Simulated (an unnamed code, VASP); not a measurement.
# The cost of calculations on Na2AgBr3

The system is a crystal of composition Na2AgBr3. A relaxation of cell and atoms at the r²SCAN+rVV10 level (6 atoms, 8×8×8 k mesh) needed 2.7 min in the unnamed code, on 2 threads of an Arm Neoverse V2.

Starting cell: 6 atoms, space group Immm, edges of 7.111 Å, angles of 146.1°, 131.5° and 60.5°, 24.81 Å³ per atom. Relaxation of cell and atoms, computed with the unnamed code. Further output: fields on a grid. Settings: plane waves to 500 eV with PAW; an 8×8×8 k mesh; no spin polarisation. r²SCAN+rVV10 took 2.7 min on 2 threads of an Arm Neoverse V2. Result: relaxed volume 24.87 Å³/atom, gap 2.75 eV.

The cell is the same as at the start above. Single point with forces and stress, run with VASP 6.6.1. Settings: plane waves to 500 eV with PAW (Ag, Br, Na_pv); a 6×6×6 k mesh; no spin polarisation; PBEsol. Result: gap 2.02 eV, pressure 0.0 GPa.

The r²SCAN+rVV10 run was launched with `dft run input.yaml --threads 2 --pin off --max-ram 2211MiB --backend cpu --events-out ev --progress --plain --runs-dir out`.

Times are wall-clock times, each measured once on a shared host, where other jobs can slow it. The times of the unnamed code are those of a development build of December 2026. Gaps are read on the k mesh, which can miss the band edges. The results hold for the settings shown, and need not be converged.
